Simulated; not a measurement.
# What PBE0 and CCSD(T) cost for GaSnNH2

GaSnNH2 (SMILES [NH]1[Ga+][SnH-]1) has 5 atoms, and is taken here as neutral and with spin multiplicity 1. A run at the CCSD(T)/def2-TZVPP level (157 basis functions) finished in 2.0 min, on 1 thread of an Arm Neoverse V2.

Neighbour distances include: Ga–Sn 3.11 Å, Sn–N 2.02 Å, Ga–N 1.93 Å, Sn–H 1.87 Å. Single points, computed with an electronic-structure code. Settings: core potential. Hardware for each run: 1 thread of an Arm Neoverse V2.

| Method | Basis | Energy (hartree) | Correlation energy (hartree) | HOMO–LUMO gap (eV) | Dipole (D) | Wall time | Notes |
| --- | --- | --- | --- | --- | --- | --- | --- |
| PBE0 | def2-TZVPD (165 functions) | −2194.84288 | – | 3.92 | 1.80 | 11 s | also forces |
| CCSD(T) | def2-TZVPP (157 functions) | −2193.01663 | −0.76785 | – | – | 2.0 min | 14 frozen orbitals |

No cost ratio is given, since the runs differ in settings.

The CCSD(T)/def2-TZVPP run was launched with `dft run input.yaml --threads 1 --pin off --max-ram 2610MiB --events-out events.jsonl --progress --plain --runs-dir runs`.

Times are wall-clock times, each measured once on a shared host, where other jobs can slow it. The program was a development build of December 2026, and later builds may differ in speed. Unless noted, its times include a search for a lower state from other starts. The results hold for the settings shown, and need not be converged.
